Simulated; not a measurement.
# What PBE and CCSD(T) cost for C3H9ClGe

C3H9ClGe has 14 atoms, and is taken here with a charge of +1 and with spin multiplicity 2. A run at the CCSD(T)/def2-TZVPP level (309 basis functions) took 83 s, on one NVIDIA H100 GPU and 2 threads of an AMD EPYC 7R13 (Zen 3). Every run below took under five minutes.

Neighbour distances: Ge–Cl 2.18 Å, Ge–C 1.95 Å, C–H 1.09 Å. Single points, run with an electronic-structure code. Settings: unrestricted. Hardware for each run: one NVIDIA H100 GPU and 2 threads of an AMD EPYC 7R13 (Zen 3).

| Method | Basis | Energy (hartree) | Correlation energy (hartree) | Wall time | Notes |
| --- | --- | --- | --- | --- | --- |
| PBE-D4 | def2-TZVPP (309 functions) | −2656.04958 | – | 22 s |  |
| r²SCAN-D4 | def2-TZVPP (309 functions) | −2656.60409 | – | 16 s |  |
| B3LYP-D4 | def2-TZVPP (309 functions) | −2656.79667 | – | 11 s |  |
| PBE0-D4 | def2-TZVPP (309 functions) | −2656.15420 | – | 12 s |  |
| ωB97M-V | def2-TZVPP (309 functions) | −2656.48014 | – | 60 s |  |
| B2PLYP | def2-TZVPP (309 functions) | −2656.08826 | – | 30 s | 17 frozen orbitals |
| MP2 | def2-QZVPP (600 functions) | −2654.80980 | −1.26087 | 2.0 min | 17 frozen orbitals |
| CCSD(T) | def2-TZVPP (309 functions) | −2654.54794 | −1.05953 | 83 s | 17 frozen orbitals |

No ratio to PBE-D4/def2-TZVPP is drawn for the higher levels, because of different settings or searches for a lower state. The T1 diagnostic reaches 0.049, so coupled cluster is less dependable here than usual. A busy host probably lengthened the run of CCSD(T)/def2-TZVPP.

The CCSD(T)/def2-TZVPP run was launched with `dft run in.yaml --threads 2 --pin off --events-out ev --progress --plain --max-ram 22528MiB --backend cuda --devices 0, --max-vram 18GiB`.

Each time is the wall time of a single run on a shared host, where other jobs can slow it. Other jobs may have used the GPU too. The times of the program are those of a development build of December 2026. Unless noted, its times include a search for a lower state from other starts. Results belong to these settings; their convergence is not shown here.
